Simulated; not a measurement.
# Sc3S5: results and run times by method

The system is a crystal of composition Sc3S5. A run at the r²SCAN level (16 atoms, 8×8×4 k mesh) needed 4.7 min, on 1 thread of an Arm Neoverse V1.

Cell: 16 atoms, space group Cmcm, edges of 6.814, 6.814 and 11.476 Å, angles of 90°, 90° and 135.7°, 23.25 Å³ per atom. Single points with forces and stress, run with an electronic-structure code. Settings: an 8×8×4 k mesh; no spin polarisation. Each run used 1 thread of an Arm Neoverse V1.
- PBE (plane waves to 420 eV with PAW; also bands on a path, DOS, populations and fields on a grid): 11 min; no gap, pressure 0.0 GPa, largest force 0.004 eV/Å
- r²SCAN (plane waves to 500 eV with PAW): 4.7 min; no gap, pressure −0.5 GPa, largest force 0.044 eV/Å

No cost ratio is given, since the runs differ in settings.

The r²SCAN run was launched with `dft run input.yaml --threads 1 --pin off --max-ram 2560MiB --backend cpu --events-out ev --progress --plain --runs-dir out`.

Each time is the wall time of a single run on a shared host, where other jobs can slow it. The program was a development build of December 2026, and later builds may differ in speed. The results hold for the settings shown, and need not be converged.
